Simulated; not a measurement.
# Timings for BSiNH5F3: HF and B3LYP

BSiNH5F3 has 11 atoms, and is taken here as neutral and with spin multiplicity 1. A geometry optimisation at the B3LYP-D4/6-31G* level (104 basis functions) finished in 46 s, on 2 threads of an AMD EPYC 7R43 (Zen 3). Every run below took under a minute.

Neighbour distances at the start: Si–N 1.75 Å, B–F 1.32 to 1.33 Å, Si–H 1.48 to 1.49 Å, N–H 1.01 to 1.03 Å. No bond of normal length joins BF3 and SiNH5, which come within 2.13 Å. Geometry optimisation, run with an electronic-structure code. Settings: 6-31G* (104 functions). B3LYP-D4 took 46 s on 2 threads of an AMD EPYC 7R43 (Zen 3). Result: energy −671.85536 hartree, dipole 5.45 D.

Neighbour distances at the start: Si–N 1.74 Å, B–F 1.30 to 1.31 Å, Si–H 1.48 Å, N–H 1.00 to 1.03 Å. No bond of normal length joins BF3 and SiNH5, which come within 2.13 Å. Geometry optimisation, run with an electronic-structure code. Settings: def2-SVP (113 functions). HF took 34 s on 2 threads of an Arm Neoverse V1. Result: energy −669.13724 hartree, dipole 6.19 D.

The B3LYP-D4/6-31G* run was launched with `dft run input.yaml --threads 2 --pin off --max-ram 3072MiB --backend cpu --events-out ev --progress --plain --runs-dir out`.

Each time is the wall time of a single run on a shared host, where other jobs can slow it. The program was a development build of December 2026, and later builds may differ in speed. Unless noted, its times include a search for a lower state from other starts. The results hold for the settings shown, and need not be converged.
